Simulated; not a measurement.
# Timings for AlSi2H2OCl: HF and r²SCAN

AlSi2H2OCl has 7 atoms, and is taken here as neutral and with spin multiplicity 1. A run at the r²SCAN-D4/def2-SVP level (96 basis functions) finished in 7.5 s, on 1 thread of an AMD EPYC (Zen 3). Every run below took under ten seconds.

Neighbour distances include: Al–Cl 2.06 Å, Al–Si 2.44 to 2.51 Å, Si–O 1.51 Å, Si–H 1.51 Å. Single points, run with an electronic-structure code. Each one ran with 1 thread of an AMD EPYC (Zen 3).

| Method | Basis | Energy (hartree) | HOMO–LUMO gap (eV) | Wall time | Notes |
| --- | --- | --- | --- | --- | --- |
| r²SCAN-D4 | def2-SVP (96 functions) | −1357.39161 | 0.49 | 7.5 s | no search from other starts |
| HF | STO-3G (43 functions) | −1339.69506 | – | 1.2 s |  |

No cost ratio is given, since the runs differ in settings.

The r²SCAN-D4/def2-SVP run was launched with `dft run input.yaml --threads 1 --pin off --max-ram 2610MiB --events-out events.jsonl --progress --plain --runs-dir runs`.

Each time is the wall time of a single run on a host shared with other jobs, which makes it rough. The times of the program are those of a development build of December 2026. Unless noted, its times include a search for a lower state from other starts. Results belong to these settings; their convergence is not shown here.
